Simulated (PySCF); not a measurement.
# HfSiH8O4 at 9 levels of theory: results, times and hardware

HfSiH8O4 has 14 atoms, and is taken here as neutral and with spin multiplicity 1. A run at the CCSD(T)/def2-SVP level (146 basis functions) took 3.3 min in PySCF, on 8 threads of an Arm Neoverse V2. Every run below took under five minutes.

Neighbour distances: Hf–O 1.93 to 1.95 Å, Si–H 1.48 to 1.49 Å, O–H 0.95 Å. No bond of normal length joins SiH4 and HfH4O4, which come within 2.93 Å. Single points, computed with PySCF 2.14.0. Settings: density fitting; core potential. Each run used 8 threads of an Arm Neoverse V2.

| Method | Basis | Energy (hartree) | Correlation energy (hartree) | HOMO–LUMO gap (eV) | Dipole (D) | Wall time | Notes |
| --- | --- | --- | --- | --- | --- | --- | --- |
| PBE-D4 | def2-TZVPP (334 functions) | −643.17796 | – | 6.18 | 0.60 | 17 s |  |
| SVWN5 | def2-TZVPP (334 functions) | −640.16665 | – | 6.22 | 0.59 | 14 s |  |
| r²SCAN-D4 | def2-TZVPP (334 functions) | −643.48241 | – | 7.14 | 0.56 | 41 s |  |
| B3LYP-D4 | def2-TZVPP (334 functions) | −643.69759 | – | 8.01 | 0.55 | 19 s |  |
| PBE0-D4 | def2-TZVPP (334 functions) | −643.17153 | – | 8.60 | 0.55 | 17 s |  |
| ωB97M-V | def2-TZVPP (334 functions) | −643.42849 | – | 12.22 | 0.53 | 61 s |  |
| PBE-QIDH | def2-TZVPP (334 functions) | −642.96577 | – | – | – | 19 s | 9 frozen orbitals |
| MP2 | def2-TZVPP (334 functions) | −642.38515 | −1.44221 | – | – | 8.4 s | 9 frozen orbitals |
| CCSD(T) | def2-SVP (146 functions) | −641.60682 | −1.16993 | – | – | 3.3 min | 9 frozen orbitals |

With matching settings and hardware, ωB97M-V/def2-TZVPP took about 3.6 times as long as PBE-D4/def2-TZVPP, PBE-QIDH/def2-TZVPP about 1.1 times and MP2/def2-TZVPP about 0.50 times. A ratio under one can come from fewer iterations or a quieter host. No ratio to PBE-D4/def2-TZVPP is drawn for CCSD(T)/def2-SVP, since the runs differ in settings.

The CCSD(T)/def2-SVP run was launched with `python input.py`.

Each time is the wall time of a single run on a shared host, where other jobs can slow it. The results hold for the settings shown, and need not be converged.
